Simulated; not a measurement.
What r²SCAN and CCSD(T) cost for C5H5FO3

C5H5FO3 (SMILES O=CC=C(F)CC(=O)O) has 14 atoms, and is taken here as neutral and with spin multiplicity 1. A run at the CCSD(T)/def2-SVP level (151 basis functions) finished in 65 s, on 4 threads of an Arm Neoverse V1. Every run below took under five minutes.

Neighbour distances include: C–F 1.33 Å, C–O 1.20 to 1.34 Å, C–C 1.35 to 1.52 Å, O–H 0.97 Å. Single points, computed with an electronic-structure code. Each one ran with 4 threads of an Arm Neoverse V1.

Method   Basis                       Energy (hartree)  Correlation energy (hartree)  Wall time  Notes
MP2      def2-TZVPP (349 functions)  −518.20796        −1.72860                      14 s       9 frozen orbitals
CCSD(T)  def2-SVP (151 functions)    −517.33161        −1.46605                      65 s       9 frozen orbitals

No cost ratio is given, since the runs differ in settings.

Another geometry was used too. Neighbour distances include: C–F 1.34 Å, C–O 1.20 to 1.33 Å, C–C 1.34 to 1.53 Å, O–H 0.97 Å. Single point, run with an electronic-structure code. Settings: def2-SVP (151 functions); no search from other starts. r²SCAN-D4 took 2.1 s on 4 threads of an Arm Neoverse V1. Result: energy −518.39250 hartree.

The CCSD(T)/def2-SVP run was launched with:
    dft run input.yaml --threads 4 --pin off --max-ram 7830MiB --events-out events.jsonl --progress --plain --runs-dir runs

Times are wall-clock times, each measured once on a host shared with other jobs, which makes it rough. The times of the program are those of a development build of December 2026. Unless noted, its times include a search for a lower state from other starts. The results hold for the settings shown, and need not be converged.
